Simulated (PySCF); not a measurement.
How long does r²SCAN take for C3H3GdO2?

C3H3GdO2 has 9 atoms, and is taken here with a charge of +1 and with spin multiplicity 1. A run at the r²SCAN level (116 basis functions) needed 12 s in PySCF, on 2 threads of an AMD EPYC 7R13 (Zen 3), building on an earlier run. Every run below took under a minute.

Neighbour distances include: Gd–O 2.26 Å, Gd–C 3.28 Å, C–O 1.27 Å, C–C 1.40 Å. Single points with forces, run with PySCF 2.14.0. Settings: Gd lcecp-0-SVP with ECP54, O def2-SVP, C def2-SVP, H def2-SVP (116 functions); density fitting; 8 f electrons in the core, outside the multiplicity; started from an earlier run. Hardware for each run: 2 threads of an AMD EPYC 7R13 (Zen 3).

Method  Energy (hartree)  HOMO–LUMO gap (eV)  Wall time
M06-L   −296.13026        3.56                13 s
r²SCAN  −296.01822        3.57                12 s

No cost ratio is given, because of a start from an earlier run.

The r²SCAN run was launched with:
    OMP_NUM_THREADS=2 python run.py

Times are wall-clock times, each measured once on a shared host, where other jobs can slow it. The results hold for the settings shown, and need not be converged.
